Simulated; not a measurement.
# C2H5NOSi at 2 levels of theory: results, times and hardware

C2H5NOSi has 10 atoms, and is taken here with a charge of −1 and with spin multiplicity 2. A run at the PBE0-D4/def2-mTZVPP level (138 basis functions) needed 13 s, on 4 threads of an Arm Neoverse V1. Every run below took under a minute.

Neighbour distances include: Si–O 1.66 Å, Si–C 1.81 to 1.87 Å, C–O 1.47 Å, C–N 1.27 Å. Single point with forces, run with an electronic-structure code. Settings: 6-31G* (84 functions); unrestricted; density fitting. PBEsol took 1.3 s on 4 threads of an Arm Neoverse V1. Result: energy −496.86079 hartree.

Another geometry was used too. Neighbour distances include: Si–O 1.44 Å, Si–C 1.75 to 1.91 Å, C–O 1.42 Å, C–N 1.33 Å. The geometry need not be a minimum. Single point with forces, computed with an electronic-structure code. Settings: def2-mTZVPP (138 functions); unrestricted. PBE0-D4 took 13 s on 4 threads of an Arm Neoverse V1. Result: energy −498.21813 hartree.

The PBE0-D4/def2-mTZVPP run was launched with `dft run in.yaml --threads 4 --pin off --events-out ev --progress --plain --max-ram 10444MiB`.

Times are wall-clock times, each measured once on a host shared with other jobs, which makes it rough. The times of the program are those of a development build of December 2026. Unless noted, its times include a search for a lower state from other starts. The results hold for the settings shown, and need not be converged.
